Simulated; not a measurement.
# The cost of calculations on Ti23BiO47

The system is a supercell of composition Ti23BiO47 with a charge of +1 per cell. A run at the HSE06 level (71 atoms, 1×1×1 k mesh) finished in 23 s, on one NVIDIA H100 GPU and 4 threads of an AMD EPYC 7R13 (Zen 3). Every run below took under a minute.

Cell: 71 atoms, edges of 9.183, 9.183 and 8.817 Å, angles of 90°, 10.47 Å³ per atom. Single points with forces, populations and analysis of states, run with an electronic-structure code. Settings: no spin polarisation. Each one ran with one NVIDIA H100 GPU and 4 threads of an AMD EPYC 7R13 (Zen 3).
- PBE (plane waves to 420 eV with PAW; 1×1×1 shifted mesh; symmetry off): 4.0 s; gap 2.24 eV, largest force 0.232 eV/Å
- PBEsol (plane waves to 420 eV with PAW; 1×1×1 mesh): 3.3 s; gap 1.90 eV, largest force 0.146 eV/Å
- r²SCAN (plane waves to 500 eV with PAW; 1×1×1 shifted mesh; symmetry off): 6.0 s; gap 2.60 eV, largest force 0.139 eV/Å
- HSE06 (plane waves to 420 eV with PAW; 1×1×1 mesh): 23 s; gap 3.43 eV, largest force 0.482 eV/Å

No ratio to PBE is drawn for r²SCAN or HSE06, since the runs differ in settings. From PBEsol to HSE06 the gap goes from 1.90 to 3.43 eV.

The HSE06 run was launched with `dft run in.yaml --threads 4 --pin off --max-ram 42750MiB --runs-dir r --events-out ev --progress --plain --backend cuda --devices 0, --max-vram 37GiB`.

Times are wall-clock times, each measured once on a shared host, where other jobs can slow it. Other jobs may have used the GPU too. The times of the program are those of a development build of December 2026. Gaps lie between the cell's highest filled and lowest empty level on the k mesh. The 1×1×1 mesh is coarse, and a denser one would cost more. Results belong to these settings; their convergence is not shown here.
